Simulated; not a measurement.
How long does r²SCAN take for C4H5N3Se?

C4H5N3Se (SMILES CN=Cc1cnn[se]1) has 13 atoms, and is taken here as neutral and with spin multiplicity 1. A run at the r²SCAN-D4/def2-SVP level (155 basis functions) took 2.7 s, on 4 threads of an Arm Neoverse V1.

Neighbour distances include: N–Se 1.84 Å, C–Se 1.85 Å, N–N 1.25 Å, C–N 1.26 to 1.42 Å. Single points, computed with an electronic-structure code. Hardware for each run: 4 threads of an Arm Neoverse V1.

Method     Basis                     Energy (hartree)  Wall time  Notes
r²SCAN-D4  def2-SVP (155 functions)  −2720.46146       2.7 s      no search from other starts
HF         STO-3G (58 functions)     −2687.21124       0.32 s

No ratio is drawn from the two times, since the runs differ in settings.

The r²SCAN-D4/def2-SVP run was launched with:
    dft run input.yaml --threads 4 --pin off --max-ram 7830MiB --events-out events.jsonl --progress --plain --runs-dir runs

Each time is the wall time of a single run on a host shared with other jobs, which makes it rough. The times of the program are those of a development build of December 2026. Unless noted, its times include a search for a lower state from other starts. Results belong to these settings; their convergence is not shown here.
